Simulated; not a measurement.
# The cost of calculations on C2H2GaN

C2H2GaN (SMILES C=C=[N][Ga]) has 6 atoms, and is taken here as neutral and with spin multiplicity 1. A run at the CCSD(T)/def2-TZVP level (153 basis functions) needed 32 s, on 2 threads of an Arm Neoverse V1.

Neighbour distances: Ga–N 1.91 Å, C–N 1.21 Å, C–C 1.33 Å, C–H 1.09 Å. Single points, run with an electronic-structure code. Each run used 2 threads of an Arm Neoverse V1.

| Method | Basis | Energy (hartree) | Correlation energy (hartree) | HOMO–LUMO gap (eV) | Dipole (D) | Wall time | Notes |
| --- | --- | --- | --- | --- | --- | --- | --- |
| PBE0 | def2-TZVPD (183 functions) | −2056.63347 | – | 3.91 | 1.35 | 5.1 s | also forces |
| CCSD(T) | def2-TZVP (153 functions) | −2055.36792 | −0.74084 | – | – | 32 s | 12 frozen orbitals |

No ratio is drawn from the two times, since the runs differ in settings.

Another geometry was used too. Neighbour distances: Ga–N 1.90 Å, C–N 1.21 Å, C–C 1.30 Å, C–H 1.07 Å. Single point, run with an electronic-structure code. Settings: def2-SVP (84 functions); no search from other starts. r²SCAN-D4 took 1.1 s on 2 threads of an Arm Neoverse V1. Result: energy −2056.56356 hartree.

The CCSD(T)/def2-TZVP run was launched with `dft run input.yaml --threads 2 --pin off --max-ram 4350MiB --events-out events.jsonl --progress --plain --runs-dir runs`.

Times are wall-clock times, each measured once on a host shared with other jobs, which makes it rough. The program was a development build of December 2026, and later builds may differ in speed. Unless noted, its times include a search for a lower state from other starts. The results hold for the settings shown, and need not be converged.
